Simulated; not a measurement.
# How long does CCSD(T) take for C3H3N3O2?

C3H3N3O2 (SMILES O=COc1nc[nH]n1) has 11 atoms, and is taken here as neutral and with spin multiplicity 1. A run at the CCSD(T)/def2-SVP level (127 basis functions) finished in 64 s, on 2 threads of an Intel Xeon at 2.5 GHz (Skylake/Cascade Lake).

Neighbour distances include: C–O 1.20 to 1.38 Å, N–N 1.35 Å, C–N 1.33 to 1.36 Å, N–H 1.02 Å. Single points, run with an electronic-structure code. Each one ran with 2 threads of an Intel Xeon at 2.5 GHz (Skylake/Cascade Lake).

| Method | Basis | Energy (hartree) | Correlation energy (hartree) | Wall time | Notes |
| --- | --- | --- | --- | --- | --- |
| MP2 | def2-TZVPP (290 functions) | −430.08726 | −1.52190 | 27 s | 8 frozen orbitals |
| CCSD(T) | def2-SVP (127 functions) | −429.36244 | −1.30077 | 64 s | 8 frozen orbitals |

No ratio is drawn from the two times, since the runs differ in settings.

Another geometry was used too. Neighbour distances include: C–O 1.19 to 1.35 Å, N–N 1.34 Å, C–N 1.31 to 1.35 Å, N–H 1.01 Å. Single point, run with an electronic-structure code. Settings: def2-SVP (127 functions); no search from other starts. r²SCAN-D4 took 4.5 s on 2 threads of an Intel Xeon at 2.5 GHz (Skylake/Cascade Lake). Result: energy −430.26351 hartree, HOMO–LUMO gap 5.65 eV.

The CCSD(T)/def2-SVP run was launched with `dft run input.yaml --threads 2 --pin off --max-ram 5220MiB --events-out events.jsonl --progress --plain --runs-dir runs`.

Times are wall-clock times, each measured once on a shared host, where other jobs can slow it. The program was a development build of December 2026, and later builds may differ in speed. Unless noted, its times include a search for a lower state from other starts. The results hold for the settings shown, and need not be converged.
